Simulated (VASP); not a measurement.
# How long does r²SCAN take for RbNO3?

The system is a crystal of composition RbNO3. A relaxation of cell and atoms at the r²SCAN level (5 atoms, 4×4×4 k mesh) took 29 min in VASP, with 1 MPI rank on an AMD EPYC (Zen 5).

Starting cell: 5 atoms, space group R32, edges of 4.709 Å, angles of 81.7°, 20.29 Å³ per atom. Relaxations of cell and atoms, computed with VASP 6.6.1. Settings: a 4×4×4 k mesh; no spin polarisation.

| Method | Basis | Relaxed volume (Å³/atom) | Gap (eV) | Wall time | Hardware |
| --- | --- | --- | --- | --- | --- |
| PBEsol | PAW (N, O, Rb_sv), 600 eV | 19.45 | 3.03 | 5.8 min | 1 MPI rank, Intel Xeon Platinum 8488C (Sapphire Rapids) |
| r²SCAN | PAW (N, O, Rb_sv), 660 eV | 19.92 | 3.58 | 29 min | 1 MPI rank, AMD EPYC (Zen 5) |

No ratio is drawn from the two times, since the runs differ in hardware and settings. The time of r²SCAN includes a first relaxation with PBE, which took 7.9 min. A busy host probably lengthened the run of PBEsol.

Each step of the r²SCAN run was launched with `mpirun -np 1 vasp_std > vasp.out`.

Times are wall-clock times, each measured once on a host shared with other jobs, which makes it rough. Gaps are read on the k mesh, which can miss the band edges. The results hold for the settings shown, and need not be converged.
